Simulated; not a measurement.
AlSnSi2H6 at 2 levels of theory: results, times and hardware

AlSnSi2H6 has 10 atoms, and is taken here with a charge of +1 and with spin multiplicity 1. A run at the CCSD(T)/def2-SVP level (110 basis functions) finished in 6.9 s, on 2 threads of an Intel Xeon 6975P-C (Granite Rapids). Every run below took under ten seconds.

Neighbour distances include: Sn–Si 2.58 Å, Al–Sn 3.04 Å, Al–Si 2.44 to 2.46 Å, Sn–H 2.03 Å. Single points, run with an electronic-structure code. Settings: core potential. Each run used 2 threads of an Intel Xeon 6975P-C (Granite Rapids).

Method   Basis                       Energy (hartree)  Correlation energy (hartree)  Wall time  Notes
MP2      def2-TZVPP (260 functions)  −1037.02000       −0.62851                      7.8 s      19 frozen orbitals
CCSD(T)  def2-SVP (110 functions)    −1036.52844       −0.43615                      6.9 s      19 frozen orbitals

No ratio is drawn from the two times, since the runs differ in settings.

The CCSD(T)/def2-SVP run was launched with:
    dft run input.yaml --threads 2 --pin off --max-ram 4350MiB --events-out events.jsonl --progress --plain --runs-dir runs

Each time is the wall time of a single run on a host shared with other jobs, which makes it rough. The program was a development build of December 2026, and later builds may differ in speed. Unless noted, its times include a search for a lower state from other starts. The results hold for the settings shown, and need not be converged.
